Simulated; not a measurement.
# Timings for WMo3: PBE and r²SCAN

The system is a crystal of composition WMo3. A run at the r²SCAN level (4 atoms, 10×10×10 k mesh) needed 17 s, on 1 thread of an Arm Neoverse V2. Every run below took under a minute.

Cell: 4 atoms, space group Fm-3m, edges of 4.479 Å, angles of 60°, 15.88 Å³ per atom. Single points with forces and stress, run with an electronic-structure code. Settings: a 10×10×10 k mesh; no spin polarisation. Hardware for each run: 1 thread of an Arm Neoverse V2.

| Method | Basis | Gap (eV) | Pressure (GPa) | Wall time | Notes |
| --- | --- | --- | --- | --- | --- |
| PBE | PAW, 420 eV | none | 0.0 | 39 s | also bands on a path, DOS, Bader charges, populations and fields on a grid |
| r²SCAN | PAW, 500 eV | none | −2.9 | 17 s |  |

No cost ratio is given, since the runs differ in settings.

The r²SCAN run was launched with `dft run input.yaml --threads 1 --pin off --max-ram 2560MiB --backend cpu --events-out ev --progress --plain --runs-dir out`.

Times are wall-clock times, each measured once on a host shared with other jobs, which makes it rough. The program was a development build of December 2026, and later builds may differ in speed. The results hold for the settings shown, and need not be converged.
